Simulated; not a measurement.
# What PBE and CCSD(T) cost for BrCl

BrCl has 2 atoms, and is taken here as neutral and with spin multiplicity 5, which need not be its ground state. A run at the CCSD(T)/def2-TZVPP level (90 basis functions) took 3.5 min, on 1 thread of an AMD EPYC 7R13 (Zen 3). Every run below took under five minutes.

Neighbour distances: Br–Cl 2.50 Å. Single points, run with an electronic-structure code.

| Method | Basis | Energy (hartree) | Correlation energy (hartree) | Wall time | Hardware | Notes |
| --- | --- | --- | --- | --- | --- | --- |
| BLYP | def2-QZVPP (159 functions) | −3034.02018 | – | 31 s | 1 thread, Arm Neoverse V1 | unrestricted |
| PBE | def2-QZVPP (159 functions) | −3033.41338 | – | 38 s | 1 thread, Arm Neoverse V1 | unrestricted |
| B97M-V | def2-QZVPP (159 functions) | −3033.36986 | – | 3.8 min | 1 thread, Arm Neoverse V1 | unrestricted |
| r²SCAN | def2-QZVPP (159 functions) | −3033.91427 | – | 1.9 min | 1 thread, Arm Neoverse V1 | unrestricted |
| HF | def2-QZVPP (159 functions) | −3031.53309 | – | 1.7 min | 1 thread, Arm Neoverse V1 | unrestricted |
| B3LYP | def2-QZVPP (159 functions) | −3034.00651 | – | 80 s | 1 thread, Arm Neoverse V1 | unrestricted |
| PBE0 | def2-QZVPP (159 functions) | −3033.50467 | – | 88 s | 1 thread, Arm Neoverse V1 | unrestricted |
| ωB97M-V | def2-QZVPP (159 functions) | −3033.75938 | – | 3.6 min | 1 thread, Arm Neoverse V1 | unrestricted |
| B2PLYP | def2-QZVPP (159 functions) | −3033.40316 | – | 66 s | 1 thread, Arm Neoverse V1 | 19 frozen orbitals; unrestricted |
| CCSD(T) | def2-TZVPP (90 functions) | −3031.76986 | −0.36842 | 3.5 min | 1 thread, AMD EPYC 7R13 (Zen 3) | 19 frozen orbitals; restricted open-shell |

No ratio to PBE/def2-QZVPP is drawn for the higher levels, because of different hardware or settings or searches for a lower state. The T1 diagnostic reaches 0.049, so coupled cluster is less dependable here than usual.

The CCSD(T)/def2-TZVPP run was launched with `dft run in.yaml --threads 1 --pin off --events-out ev --progress --plain --max-ram 4096MiB --backend cpu`.

Times are wall-clock times, each measured once on a host shared with other jobs, which makes it rough. The times of the program are those of a development build of December 2026. Unless noted, its times include a search for a lower state from other starts. Results belong to these settings; their convergence is not shown here.
